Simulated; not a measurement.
# Timings for Si2H4F4: PBE, CCSD(T) and more

Si2H4F4 has 10 atoms, and is taken here as neutral and with spin multiplicity 1. A run at the CCSD(T)/def2-TZVPP level (264 basis functions) finished in 3.2 min, on 8 threads of an Arm Neoverse V1. Every run below took under five minutes.

Neighbour distances: Si–Si 2.33 Å, Si–F 1.58 to 1.60 Å, Si–H 1.48 to 1.49 Å, F–H 0.93 Å. No bond of normal length joins Si2H3F3 and HF, which come within 1.87 Å. The geometry need not be a minimum. Single points, run with an electronic-structure code. Hardware for each run: 8 threads of an Arm Neoverse V1.

| Method | Basis | Energy (hartree) | Correlation energy (hartree) | HOMO–LUMO gap (eV) | Wall time | Notes |
| --- | --- | --- | --- | --- | --- | --- |
| BLYP-D4 | def2-TZVPP (264 functions) | −981.15139 | – | – | 1.4 s |  |
| PBE-D4 | def2-TZVPP (264 functions) | −980.49539 | – | – | 1.4 s |  |
| B97M-V | def2-TZVPP (264 functions) | −980.88092 | – | – | 6.0 s |  |
| r²SCAN-D4 | def2-TZVPP (264 functions) | −980.96214 | – | – | 2.7 s |  |
| HF | STO-3G (42 functions) | −965.71837 | – | – | 0.10 s |  |
| B3LYP-D4 | def2-TZVPP (264 functions) | −981.23356 | – | – | 1.9 s |  |
| PBE0-D4 | def2-TZVPP (264 functions) | −980.55291 | – | 9.12 | 2.1 s |  |
| ωB97M-V | def2-TZVPP (264 functions) | −981.03249 | – | – | 5.5 s |  |
| B2PLYP | def2-TZVPP (264 functions) | −980.72950 | – | – | 3.6 s | 14 frozen orbitals |
| MP2 | def2-QZVPP (488 functions) | −979.78586 | −1.37690 | – | 14 s | 14 frozen orbitals |
| RPA@PBE | def2-TZVPP (264 functions) | −980.24389 | −1.95721 | – | 3.7 s | 14 frozen orbitals |
| CCSD(T) | def2-TZVPP (264 functions) | −979.69538 | −1.32440 | – | 3.2 min | 14 frozen orbitals |

With matching settings and hardware, B2PLYP/def2-TZVPP took about 2.6 times as long as PBE-D4/def2-TZVPP, RPA@PBE/def2-TZVPP about 2.7 times and CCSD(T)/def2-TZVPP about 140 times. No ratio to PBE-D4/def2-TZVPP is drawn for MP2/def2-QZVPP, since the runs differ in settings.

The CCSD(T)/def2-TZVPP run was launched with `dft run in.yaml --threads 8 --pin off --events-out ev --progress --plain --max-ram 19148MiB`.

Each time is the wall time of a single run on a shared host, where other jobs can slow it. The program was a development build of December 2026, and later builds may differ in speed. Unless noted, its times include a search for a lower state from other starts. The results hold for the settings shown, and need not be converged.
